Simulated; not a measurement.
C2H10Si3: results and run times by method

C2H10Si3 (SMILES C=C([SiH3])[SiH2][SiH3]) has 15 atoms, and is taken here as neutral and with spin multiplicity 1. A run at the CCSD(T)/def2-TZVPP level (328 basis functions) needed 10 s, on one NVIDIA H100 GPU and 2 threads of an AMD EPYC 7R13 (Zen 3). Every run below took under a minute.

Neighbour distances include: Si–Si 2.34 Å, Si–C 1.87 Å, C–C 1.34 Å, Si–H 1.49 Å. Single points, run with an electronic-structure code. Hardware for each run: one NVIDIA H100 GPU and 2 threads of an AMD EPYC 7R13 (Zen 3).

Method     Basis                       Energy (hartree)  Correlation energy (hartree)  HOMO–LUMO gap (eV)  Dipole (D)  Wall time  Notes
PBE-D4     def2-TZVPP (328 functions)  −950.16217        –                             4.72                0.84        2.0 s      also forces
r²SCAN-D4  def2-TZVPP (328 functions)  −950.59545        –                             5.11                0.88        2.3 s      also forces
PBE0-D4    def2-TZVPP (328 functions)  −950.26546        –                             6.73                –           1.8 s
ωB97M-V    def2-TZVPP (328 functions)  −950.59899        –                             10.83               0.93        3.9 s      also forces
ωB97X-V    def2-TZVPP (328 functions)  −950.56850        –                             11.15               –           2.6 s
B2PLYP     def2-TZVPP (328 functions)  −950.28060        –                             –                   –           2.8 s      17 frozen orbitals
MP2        def2-QZVPP (624 functions)  −949.17256        −0.75326                      –                   –           5.5 s      17 frozen orbitals
CCSD(T)    def2-TZVPP (328 functions)  −949.20549        −0.81666                      –                   –           10 s       17 frozen orbitals

No ratio to PBE-D4/def2-TZVPP is drawn for the higher levels, because of different settings or a GPU on a shared host.

The CCSD(T)/def2-TZVPP run was launched with:
    dft run in.yaml --threads 2 --pin off --events-out ev --progress --plain --max-ram 22528MiB --backend cuda --devices 0, --max-vram 18GiB

Each time is the wall time of a single run on a shared host, where other jobs can slow it. Other jobs may have used the GPU too. The times of the program are those of a development build of December 2026. Unless noted, its times include a search for a lower state from other starts. Results belong to these settings; their convergence is not shown here.
